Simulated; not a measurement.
# What r²SCAN and CCSD(T) cost for C3H5BrF

C3H5BrF (SMILES CC[C+](F)Br) has 10 atoms, and is taken here with a charge of +1 and with spin multiplicity 1. A run at the CCSD(T)/def2-SVP level (113 basis functions) needed 11 s, on 2 threads of an Intel Xeon 6975P-C (Granite Rapids). Every run below took under a minute.

Neighbour distances: C–Br 1.81 Å, C–F 1.27 Å, C–C 1.46 to 1.52 Å, C–H 1.10 to 1.12 Å. Single points, computed with an electronic-structure code. Each run used 2 threads of an Intel Xeon 6975P-C (Granite Rapids).
- PBE0 (def2-TZVPD, 253 functions; also forces): 6.0 s; energy −2790.54890 hartree, HOMO–LUMO gap 5.81 eV
- MP2 (def2-TZVPP, 242 functions; 13 frozen orbitals): 4.8 s; energy −2789.15130 hartree, correlation energy −1.00994 hartree
- CCSD(T) (def2-SVP, 113 functions; 13 frozen orbitals): 11 s; energy −2788.44667 hartree, correlation energy −0.88186 hartree

No ratio to PBE0/def2-TZVPD is drawn for MP2/def2-TZVPP or CCSD(T)/def2-SVP, since the runs differ in settings.

Another geometry was used too. Neighbour distances: C–Br 1.82 Å, C–F 1.28 Å, C–C 1.44 to 1.57 Å, C–H 1.09 Å. Single point, run with an electronic-structure code. Settings: def2-SVP (113 functions); no search from other starts. r²SCAN-D4 took 1.3 s on 2 threads of an Intel Xeon 6975P-C (Granite Rapids). Result: energy −2790.39775 hartree.

The CCSD(T)/def2-SVP run was launched with `dft run input.yaml --threads 2 --pin off --max-ram 4350MiB --events-out events.jsonl --progress --plain --runs-dir runs`.

Times are wall-clock times, each measured once on a host shared with other jobs, which makes it rough. The program was a development build of December 2026, and later builds may differ in speed. Unless noted, its times include a search for a lower state from other starts. Results belong to these settings; their convergence is not shown here.
